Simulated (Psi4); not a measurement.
# C2H6N at 5 levels of theory: results, times and hardware

C2H6N (SMILES [CH2]CN) has 9 atoms, and is taken here as neutral and with spin multiplicity 2. A run at the HSE06/def2-SVPD level (108 basis functions) needed 2.3 min in Psi4, on 1 thread of an Intel Xeon Platinum 8259CL (Cascade Lake).

Neighbour distances: C–N 1.45 Å, C–C 1.47 Å, N–H 1.01 Å, C–H 1.07 to 1.11 Å. Single points, computed with Psi4 1.11. Settings: unrestricted.

| Method | Basis | Energy (hartree) | Dipole (D) | Wall time | Hardware | Notes |
| --- | --- | --- | --- | --- | --- | --- |
| PBE | def2-SVPD (108 functions) | −134.23015 | 1.29 | 55 s | 1 thread, AMD EPYC 7R43 (Zen 3) | also forces |
| r²SCAN | def2-SVPD (108 functions) | −134.32854 | 1.29 | 68 s | 1 thread, Intel Xeon 6975P-C (Granite Rapids) |  |
| HF | 3-21G (39 functions) | −132.86858 | 1.61 | 3.3 s | 1 thread, Intel Xeon Platinum 8259CL (Cascade Lake) | also forces |
| B3LYP | 6-31G* (57 functions) | −134.49463 | 1.39 | 42 s | 1 thread, Intel Xeon Platinum 8259CL (Cascade Lake) | Cartesian functions; also forces |
| HSE06 | def2-SVPD (108 functions) | −134.26223 | 1.30 | 2.3 min | 1 thread, Intel Xeon Platinum 8259CL (Cascade Lake) |  |

No ratio to PBE/def2-SVPD is drawn for r²SCAN/def2-SVPD, B3LYP/6-31G* or HSE06/def2-SVPD, since the runs differ in hardware and settings.

The HSE06/def2-SVPD run was launched with `psi4 --qcschema c2h6n.json -n 1 --memory 1600MB`.

Times are wall-clock times, each measured once on a host shared with other jobs, which makes it rough. The results hold for the settings shown, and need not be converged.
